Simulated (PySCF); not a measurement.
# Si2PNH8: results and run times by method

Si2PNH8 (SMILES N[SiH]([SiH3])P) has 12 atoms, and is taken here as neutral and with spin multiplicity 1. A TDDFT calculation at the PBE0/def2-SVPD level (156 basis functions) finished in 12 s in PySCF, on 1 thread of an Arm Neoverse V1. Every run below took under a minute.

Neighbour distances include: Si–P 2.25 Å, Si–Si 2.33 Å, Si–N 1.73 Å, P–H 1.38 Å. TDDFT calculations with polarisability, computed with PySCF 2.14.0 (with in-house routines). Settings: density fitting. Each one ran with 1 thread of an Arm Neoverse V1.
- BLYP (6-311G**, 144 functions; 6 singlets and 5 triplets): 17 s; lowest singlet excitation 4.68 eV, HOMO–LUMO gap 4.56 eV
- PBE0 (def2-SVPD, 156 functions; 6 singlets and 2 triplets): 12 s; lowest singlet excitation 5.38 eV, HOMO–LUMO gap 6.67 eV

No cost ratio is given, since the runs differ in settings.

Times are wall-clock times, each measured once on a shared host, where other jobs can slow it. The results hold for the settings shown, and need not be converged.
